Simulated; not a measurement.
# How long does r²SCAN take for InSi2H4F?

InSi2H4F (SMILES F[SiH2][SiH-][InH+]) has 8 atoms, and is taken here as neutral and with spin multiplicity 1. A run at the r²SCAN-D4/def2-SVP level (96 basis functions) took 5.4 s, on 1 thread of an Intel Xeon at 2.5 GHz (Skylake/Cascade Lake). Every run below took under ten seconds.

Neighbour distances include: In–Si 2.82 Å, Si–Si 2.33 Å, Si–F 1.67 Å, In–H 2.09 Å. Single points, run with an electronic-structure code. Hardware for each run: 1 thread of an Intel Xeon at 2.5 GHz (Skylake/Cascade Lake).
- r²SCAN-D4 (def2-SVP, 96 functions; no search from other starts; core potential): 5.4 s; energy −871.05505 hartree, HOMO–LUMO gap 2.21 eV
- HF (STO-3G, 54 functions): 2.0 s; energy −6354.32564 hartree

No cost ratio is given, since the runs differ in settings.

The r²SCAN-D4/def2-SVP run was launched with `dft run input.yaml --threads 1 --pin off --max-ram 2610MiB --events-out events.jsonl --progress --plain --runs-dir runs`.

Times are wall-clock times, each measured once on a host shared with other jobs, which makes it rough. The times of the program are those of a development build of December 2026. Unless noted, its times include a search for a lower state from other starts. The results hold for the settings shown, and need not be converged.
